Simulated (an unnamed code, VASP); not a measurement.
# What r²SCAN cost for GeBi5O

The system is a crystal of composition GeBi5O. A run at the r²SCAN level (7 atoms, 12×12×2 k mesh) needed 69 s in the unnamed code, on 1 thread of an Arm Neoverse V2.

Starting cell: 7 atoms, space group P3m1, edges of 3.600, 3.600 and 15.600 Å, angles of 90°, 90° and 120°, 25.01 Å³ per atom. Relaxation of cell and atoms, computed with VASP 6.6.1. Settings: plane waves to 600 eV with PAW (Bi_d, Ge_d, O); a 5×5×1 k mesh; no spin polarisation; PBE. Result: relaxed volume 26.68 Å³/atom, no gap.

Another cell: 7 atoms, space group P3m1, edges of 3.429, 3.429 and 19.023 Å, angles of 90°, 90° and 120°, 27.68 Å³ per atom. Single point with forces and stress, computed with the unnamed code. Settings: plane waves to 500 eV with PAW; a 12×12×2 k mesh; no spin polarisation. r²SCAN took 69 s on 1 thread of an Arm Neoverse V2. Result: no gap, pressure −1.3 GPa, largest force 0.246 eV/Å.

The r²SCAN run was launched with `dft run input.yaml --threads 1 --pin off --max-ram 2560MiB --backend cpu --events-out ev --progress --plain --runs-dir out`.

Each time is the wall time of a single run on a shared host, where other jobs can slow it. The times of the unnamed code are those of a development build of December 2026. The results hold for the settings shown, and need not be converged.
